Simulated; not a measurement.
# La5TlS8: results and run times by method

The system is a crystal of composition La5TlS8. A run at the r²SCAN level (14 atoms, 5×5×5 k mesh) finished in 2.5 min, on 1 thread of an Arm Neoverse V2. Every run below took under five minutes.

Cell: 14 atoms, space group I-4, edges of 7.648 Å, angles of 109.1°, 109.1° and 110.3°, 24.59 Å³ per atom. Single points with forces, stress, populations and field gradients, computed with an electronic-structure code. Settings: a 5×5×5 k mesh; no spin polarisation. Hardware for each run: 1 thread of an Arm Neoverse V2.
- PBE (plane waves to 420 eV with PAW; also fields on a grid): 88 s; gap 1.46 eV, pressure 0.1 GPa, largest force 0.044 eV/Å
- r²SCAN (plane waves to 500 eV with PAW): 2.5 min; gap 1.75 eV, pressure 0.2 GPa, largest force 0.019 eV/Å

No ratio is drawn from the two times, since the runs differ in settings.

The r²SCAN run was launched with `dft run input.yaml --threads 1 --pin off --max-ram 2560MiB --backend cpu --events-out ev --progress --plain --runs-dir out`.

Times are wall-clock times, each measured once on a shared host, where other jobs can slow it. The program was a development build of December 2026, and later builds may differ in speed. Gaps are read on the k mesh, which can miss the band edges. Results belong to these settings; their convergence is not shown here.
